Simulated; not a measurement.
# IrBi at 3 levels of theory: results, times and hardware

The system is a crystal of composition IrBi. A run at the r²SCAN level (4 atoms, 10×10×6 k mesh) finished in 18 s, on 2 threads of an Arm Neoverse V1. Every run below took under a minute.

Cell: 4 atoms, space group P6_3/mmc, edges of 4.249, 4.249 and 5.670 Å, angles of 90°, 90° and 120°, 22.16 Å³ per atom. Single points with forces, stress and populations, computed with an electronic-structure code. Settings: a 10×10×6 k mesh; no spin polarisation. Each one ran with 2 threads of an Arm Neoverse V1.
- LDA (plane waves to 420 eV with PAW): 6.6 s; no gap, pressure −8.2 GPa
- PBEsol (plane waves to 420 eV with PAW): 6.8 s; no gap, pressure −5.5 GPa
- r²SCAN (plane waves to 500 eV with PAW; also fields on a grid): 18 s; no gap, pressure −3.6 GPa

No ratio to LDA is drawn for r²SCAN, since the runs differ in settings.

The r²SCAN run was launched with `dft run input.yaml --threads 2 --pin off --max-ram 2662MiB --backend cpu --events-out ev --progress --plain --runs-dir out`.

Each time is the wall time of a single run on a host shared with other jobs, which makes it rough. The times of the program are those of a development build of December 2026. Results belong to these settings; their convergence is not shown here.
